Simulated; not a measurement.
# C3H6BeLi: results and run times by method

C3H6BeLi has 11 atoms, and is taken here as neutral and with spin multiplicity 2. A run at the r²SCAN-D4/def2-SVP level (90 basis functions) took 3.6 s, on 2 threads of an Arm Neoverse V1. Every run below took under ten seconds.

Neighbour distances include: C–C 1.49 to 1.51 Å, Be–C 1.76 Å, Li–C 2.38 to 2.44 Å, Li–Be 2.19 Å. Single points, computed with an electronic-structure code. Settings: unrestricted. Hardware for each run: 2 threads of an Arm Neoverse V1.
- r²SCAN-D4 (def2-SVP, 90 functions; no search from other starts): 3.6 s; energy −139.91123 hartree
- HF (STO-3G, 31 functions): 0.16 s; energy −137.39392 hartree

No cost ratio is given, since the runs differ in settings.

The r²SCAN-D4/def2-SVP run was launched with `dft run input.yaml --threads 2 --pin off --max-ram 4350MiB --events-out events.jsonl --progress --plain --runs-dir runs`.

Each time is the wall time of a single run on a host shared with other jobs, which makes it rough. The times of the program are those of a development build of December 2026. Unless noted, its times include a search for a lower state from other starts. The results hold for the settings shown, and need not be converged.
